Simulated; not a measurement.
# How long does PBE0 take for C2B3?

C2B3 has 5 atoms, and is taken here with a charge of −1 and with spin multiplicity 3, which need not be its ground state. A run at the PBE0-D4/def2-TZVPD level (185 basis functions) took 6.0 s, on 4 threads of an Arm Neoverse V2. Every run below took under a minute.

Neighbour distances: B–C 1.42 to 1.65 Å, B–B 1.65 to 1.68 Å. Single points, computed with an electronic-structure code. Settings: def2-TZVPD (185 functions); unrestricted; no search from other starts. Each one ran with 4 threads of an Arm Neoverse V2.
- PBE-D4 (started from an earlier run): 4.1 s; energy −150.38434 hartree
- r²SCAN-D4 (started from an earlier run): 15 s; energy −150.50264 hartree
- PBE0-D4: 6.0 s; energy −150.39123 hartree

No ratio to PBE-D4 is drawn for r²SCAN-D4 or PBE0-D4, because of different settings or a start from an earlier run. The highest filled level lies above zero in at least one run, where the extra charge is then held only by the finite basis.

The PBE0-D4 run was launched with `dft run in.yaml --threads 4 --pin off --events-out ev --progress --plain --max-ram 3916MiB`.

Times are wall-clock times, each measured once on a host shared with other jobs, which makes it rough. The times of the program are those of a development build of December 2026. Results belong to these settings; their convergence is not shown here.
